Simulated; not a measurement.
# Timings for CHF2OS: HF and r²SCAN

CHF2OS (SMILES F[CH+]OSF) has 6 atoms, and is taken here with a charge of +1 and with spin multiplicity 1. A run at the r²SCAN-D4/def2-SVP level (79 basis functions) needed 1.9 s, on 1 thread of an AMD EPYC 7R43 (Zen 3).

Neighbour distances include: S–F 1.58 Å, S–O 1.62 Å, C–F 1.30 Å, C–O 1.26 Å. Single points, computed with an electronic-structure code. Hardware for each run: 1 thread of an AMD EPYC 7R43 (Zen 3).

| Method | Basis | Energy (hartree) | Wall time | Notes |
| --- | --- | --- | --- | --- |
| r²SCAN-D4 | def2-SVP (79 functions) | −710.85808 | 1.9 s | no search from other starts |
| HF | STO-3G (30 functions) | −700.77647 | 0.24 s |  |

No cost ratio is given, since the runs differ in settings.

The r²SCAN-D4/def2-SVP run was launched with `dft run input.yaml --threads 1 --pin off --max-ram 2610MiB --events-out events.jsonl --progress --plain --runs-dir runs`.

Times are wall-clock times, each measured once on a host shared with other jobs, which makes it rough. The program was a development build of December 2026, and later builds may differ in speed. Unless noted, its times include a search for a lower state from other starts. The results hold for the settings shown, and need not be converged.
